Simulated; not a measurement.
Li31FeCl32 at 2 levels of theory: results, times and hardware

The system is a supercell of composition Li31FeCl32 with a charge of +1 per cell. A run at the HSE06 level (64 atoms, 1×1×1 shifted k mesh) took 20 s, on one NVIDIA GB300 GPU and 8 threads of an Arm Neoverse V2.

Cell: 64 atoms, edges of 10.133 Å, angles of 90°, 16.26 Å³ per atom. Single point with forces, populations and analysis of states, run with an electronic-structure code. Settings: plane waves to 420 eV with PAW; a 1×1×1 shifted k mesh; no spin polarisation; symmetry off. HSE06 took 20 s on one NVIDIA GB300 GPU and 8 threads of an Arm Neoverse V2. Result: gap 4.66 eV, largest force 0.446 eV/Å.

Starting cell: 64 atoms, edges of 10.133 Å, angles of 90°, 16.26 Å³ per atom. Its atoms' positions may differ from those above. Relaxation of the atoms, run with an electronic-structure code. Further output: populations. Settings: plane waves to 420 eV with PAW; a 1×1×1 shifted k mesh; spin-polarised; symmetry off. PBEsol took 11 s on one NVIDIA GB200 GPU and 8 threads of an Arm Neoverse V2. Result: gap 0.15 eV, net moment 4.00 μB.

The HSE06 run was launched with:
    dft run in.yaml --threads 8 --pin off --max-ram 118750MiB --runs-dir r --events-out ev --progress --plain --backend cuda --devices 0,

Each time is the wall time of a single run on a host shared with other jobs, which makes it rough. Other jobs may have used the GPU too. The times of the program are those of a development build of December 2026. With spin, its times can include a search for a lower state. Gaps lie between the cell's highest filled and lowest empty level on the k mesh. Results belong to these settings; their convergence is not shown here.
